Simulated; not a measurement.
# Timings for InSi3H7: HF and r²SCAN

InSi3H7 has 11 atoms, and is taken here as neutral and with spin multiplicity 1. A run at the r²SCAN-D4/def2-SVP level (115 basis functions) needed 1.6 s, on 2 threads of an Intel Xeon 6975P-C (Granite Rapids). Every run below took under ten seconds.

Neighbour distances: In–Si 2.85 Å, Si–Si 2.31 to 2.33 Å, Si–H 1.46 to 1.51 Å. No bond of normal length joins InSi3H6 and H, which come within 2.30 Å. Single points, computed with an electronic-structure code. Hardware for each run: 2 threads of an Intel Xeon 6975P-C (Granite Rapids).

| Method | Basis | Energy (hartree) | HOMO–LUMO gap (eV) | Wall time | Notes |
| --- | --- | --- | --- | --- | --- |
| r²SCAN-D4 | def2-SVP (115 functions) | −1062.46951 | 2.59 | 1.6 s | no search from other starts; core potential |
| HF | STO-3G (61 functions) | −6543.61032 | – | 0.42 s |  |

No cost ratio is given, since the runs differ in settings.

The r²SCAN-D4/def2-SVP run was launched with `dft run input.yaml --threads 2 --pin off --max-ram 4350MiB --events-out events.jsonl --progress --plain --runs-dir runs`.

Times are wall-clock times, each measured once on a shared host, where other jobs can slow it. The program was a development build of December 2026, and later builds may differ in speed. Unless noted, its times include a search for a lower state from other starts. Results belong to these settings; their convergence is not shown here.
